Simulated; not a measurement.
# The cost of calculations on C2HNaP2

C2HNaP2 has 6 atoms, and is taken here as neutral and with spin multiplicity 1. A run at the CCSD(T)/def2-SVP level (84 basis functions) needed 16 s, on 1 thread of an Intel Xeon at 2.5 GHz (Skylake/Cascade Lake).

Neighbour distances include: P–P 2.08 Å, Na–P 2.70 to 2.99 Å, C–P 1.78 Å, C–C 1.23 Å. Single points, run with an electronic-structure code. Each one ran with 1 thread of an Intel Xeon at 2.5 GHz (Skylake/Cascade Lake).
- MP2 (def2-TZVPP, 192 functions; 13 frozen orbitals): 31 s; energy −920.38620 hartree, correlation energy −0.76360 hartree
- CCSD(T) (def2-SVP, 84 functions; 13 frozen orbitals): 16 s; energy −919.78038 hartree, correlation energy −0.53953 hartree

No ratio is drawn from the two times, since the runs differ in settings.

Another geometry was used too. Neighbour distances include: P–P 2.02 Å, Na–P 2.60 to 2.92 Å, C–P 1.76 Å, C–C 1.21 Å. Single point, computed with an electronic-structure code. Settings: def2-SVP (84 functions); no search from other starts. r²SCAN-D4 took 4.5 s on 1 thread of an Intel Xeon at 2.5 GHz (Skylake/Cascade Lake). Result: energy −921.28664 hartree.

The CCSD(T)/def2-SVP run was launched with `dft run input.yaml --threads 1 --pin off --max-ram 2610MiB --events-out events.jsonl --progress --plain --runs-dir runs`.

Times are wall-clock times, each measured once on a shared host, where other jobs can slow it. The program was a development build of December 2026, and later builds may differ in speed. Unless noted, its times include a search for a lower state from other starts. Results belong to these settings; their convergence is not shown here.
